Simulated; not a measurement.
How long does r²SCAN take for TiNb3Al2C2?

The system is a crystal of composition TiNb3Al2C2. A run at the r²SCAN level (8 atoms, 12×12×4 k mesh) took 99 s, on 2 threads of an Intel Xeon Platinum 8259CL (Cascade Lake).

Cell: 8 atoms, space group P3m1, edges of 3.118, 3.118 and 13.861 Å, angles of 90°, 90° and 120°, 14.59 Å³ per atom. Single points with forces, stress, Bader charges and fields on a grid, run with an electronic-structure code. Settings: plane waves to 500 eV with PAW; a 12×12×4 k mesh; no spin polarisation. Hardware for each run: 2 threads of an Intel Xeon Platinum 8259CL (Cascade Lake).

Method  Gap (eV)  Pressure (GPa)  Largest force (eV/Å)  Wall time
PBE     none      −1.4            0.145                 81 s
r²SCAN  none      −2.7            0.093                 99 s

No ratio is drawn from the two times, since the runs differ in settings.

The r²SCAN run was launched with:
    dft run input.yaml --threads 2 --pin off --max-ram 4096MiB --backend cpu --events-out ev --progress --plain --runs-dir out

Each time is the wall time of a single run on a shared host, where other jobs can slow it. The program was a development build of December 2026, and later builds may differ in speed. The results hold for the settings shown, and need not be converged.
